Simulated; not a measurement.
# How long does CCSD(T) take for C5H3ClN2?

C5H3ClN2 (SMILES C#Cn1ccc(Cl)n1) has 11 atoms, and is taken here as neutral and with spin multiplicity 1. A run at the CCSD(T)/def2-SVP level (131 basis functions) took 47 s, on 2 threads of an Intel Xeon at 2.7 GHz.

Neighbour distances include: C–Cl 1.72 Å, N–N 1.36 Å, C–N 1.32 to 1.38 Å, C–C 1.21 to 1.43 Å. Single points, computed with an electronic-structure code. Hardware for each run: 2 threads of an Intel Xeon at 2.7 GHz.

| Method | Basis | Energy (hartree) | Correlation energy (hartree) | Wall time | Notes |
| --- | --- | --- | --- | --- | --- |
| MP2 | def2-TZVPP (301 functions) | −760.83681 | −1.35418 | 25 s | 12 frozen orbitals |
| CCSD(T) | def2-SVP (131 functions) | −760.16135 | −1.17616 | 47 s | 12 frozen orbitals |

No ratio is drawn from the two times, since the runs differ in settings.

Another geometry was used too. Neighbour distances include: C–Cl 1.70 Å, N–N 1.34 Å, C–N 1.32 to 1.36 Å, C–C 1.20 to 1.41 Å. Single point, run with an electronic-structure code. Settings: def2-SVP (131 functions); no search from other starts. r²SCAN-D4 took 4.2 s on 2 threads of an Intel Xeon at 2.7 GHz. Result: energy −761.35794 hartree, HOMO–LUMO gap 4.70 eV.

The CCSD(T)/def2-SVP run was launched with `dft run input.yaml --threads 2 --pin off --max-ram 5220MiB --events-out events.jsonl --progress --plain --runs-dir runs`.

Times are wall-clock times, each measured once on a host shared with other jobs, which makes it rough. The times of the program are those of a development build of December 2026. Unless noted, its times include a search for a lower state from other starts. Results belong to these settings; their convergence is not shown here.
